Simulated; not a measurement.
What PBE and CCSD(T) cost for CH6BFOSSi

CH6BFOSSi (SMILES C[Si](O)(S)BF) has 12 atoms, and is taken here as neutral and with spin multiplicity 1. A run at the CCSD(T)/def2-TZVPP level (292 basis functions) finished in 4.1 s, on one NVIDIA H100 GPU and 2 threads of an AMD EPYC 7R13 (Zen 3). Every run below took under ten seconds.

Neighbour distances include: Si–S 2.16 Å, Si–O 1.65 Å, Si–C 1.86 Å, B–Si 2.03 Å. Single points, run with an electronic-structure code. Hardware for each run: one NVIDIA H100 GPU and 2 threads of an AMD EPYC 7R13 (Zen 3).

Method     Basis                       Energy (hartree)  Correlation energy (hartree)  HOMO–LUMO gap (eV)  Dipole (D)  Wall time  Notes
PBE-D4     def2-TZVPP (292 functions)  −928.98994        –                             3.55                1.58        1.9 s      also forces
r²SCAN-D4  def2-TZVPP (292 functions)  −929.40847        –                             4.09                1.63        2.2 s      also forces
B3LYP-D4   def2-TZVPP (292 functions)  −929.64171        –                             5.29                1.66        2.3 s      also forces
PBE0-D4    def2-TZVPP (292 functions)  −929.06446        –                             5.70                –           1.7 s
ωB97X-V    def2-TZVPP (292 functions)  −929.39668        –                             10.22               –           2.6 s
B2PLYP     def2-TZVPP (292 functions)  −929.16621        –                             –                   –           2.6 s      14 frozen orbitals
MP2        def2-QZVPP (548 functions)  −928.25263        −1.14338                      –                   –           3.4 s      14 frozen orbitals
CCSD(T)    def2-TZVPP (292 functions)  −928.22636        −1.14849                      –                   –           4.1 s      14 frozen orbitals

No ratio to PBE-D4/def2-TZVPP is drawn for the higher levels, because of different settings or a GPU on a shared host.

The CCSD(T)/def2-TZVPP run was launched with:
    dft run in.yaml --threads 2 --pin off --events-out ev --progress --plain --max-ram 22528MiB --backend cuda --devices 0, --max-vram 18GiB

Each time is the wall time of a single run on a host shared with other jobs, which makes it rough. Other jobs may have used the GPU too. The program was a development build of December 2026, and later builds may differ in speed. Unless noted, its times include a search for a lower state from other starts. The results hold for the settings shown, and need not be converged.
